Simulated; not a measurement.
# YO at 4 levels of theory: results, times and hardware

YO (SMILES [O]=[Y+]) has 2 atoms, and is taken here with a charge of +1 and with spin multiplicity 1. A geometry optimisation at the B2PLYP/def2-TZVPP level (87 basis functions) took 16 s, on 2 threads of an Intel Xeon Platinum 8488C (Sapphire Rapids). Every run below took under a minute.

Neighbour distances at the start: Y–O 1.73 Å. Geometry optimisations, run with an electronic-structure code. Settings: def2-TZVPP (87 functions); core potential. Each one ran with 2 threads of an Intel Xeon Platinum 8488C (Sapphire Rapids).

| Method | Energy (hartree) | Wall time | Notes |
| --- | --- | --- | --- |
| PBE-D4 | −113.29189 | 4.9 s |  |
| r²SCAN-D4 | −113.33841 | 5.2 s |  |
| B3LYP-D4 | −113.36693 | 4.4 s |  |
| B2PLYP | −113.23663 | 16 s | 1 frozen orbital |

No ratio to PBE-D4 is drawn for r²SCAN-D4, B3LYP-D4 or B2PLYP, because of possibly different numbers of steps.

The B2PLYP run was launched with `dft run input.yaml --threads 2 --pin off --max-ram 5120MiB --backend cpu --events-out ev --progress --plain --runs-dir out`.

Times are wall-clock times, each measured once on a shared host, where other jobs can slow it. The times of the program are those of a development build of December 2026. Unless noted, its times include a search for a lower state from other starts. Results belong to these settings; their convergence is not shown here.
